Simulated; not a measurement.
# How long does CCSD(T) take for C5H7NS?

C5H7NS (SMILES Cn1ccc(S)c1) has 14 atoms, and is taken here as neutral and with spin multiplicity 1. A run at the CCSD(T)/def2-SVP level (137 basis functions) needed 58 s, on 2 threads of an Intel Xeon at 2.5 GHz (Skylake/Cascade Lake). Every run below took under a minute.

Neighbour distances include: C–S 1.77 Å, C–N 1.37 to 1.45 Å, C–C 1.38 to 1.43 Å, S–H 1.36 Å. Single points, computed with an electronic-structure code. Each one ran with 2 threads of an Intel Xeon at 2.5 GHz (Skylake/Cascade Lake).

| Method | Basis | Energy (hartree) | Correlation energy (hartree) | Wall time | Notes |
| --- | --- | --- | --- | --- | --- |
| MP2 | def2-TZVPP (326 functions) | −646.66694 | −1.19398 | 35 s | 11 frozen orbitals |
| CCSD(T) | def2-SVP (137 functions) | −646.12365 | −1.05966 | 58 s | 11 frozen orbitals |

No cost ratio is given, since the runs differ in settings.

Another geometry was used too. Neighbour distances include: C–S 1.76 Å, C–N 1.36 to 1.43 Å, C–C 1.37 to 1.41 Å, S–H 1.33 Å. Single point, run with an electronic-structure code. Settings: def2-SVP (137 functions); no search from other starts. r²SCAN-D4 took 6.0 s on 2 threads of an Intel Xeon at 2.5 GHz (Skylake/Cascade Lake). Result: energy −647.19149 hartree, HOMO–LUMO gap 4.87 eV.

The CCSD(T)/def2-SVP run was launched with `dft run input.yaml --threads 2 --pin off --max-ram 5220MiB --events-out events.jsonl --progress --plain --runs-dir runs`.

Each time is the wall time of a single run on a host shared with other jobs, which makes it rough. The times of the program are those of a development build of December 2026. Unless noted, its times include a search for a lower state from other starts. The results hold for the settings shown, and need not be converged.
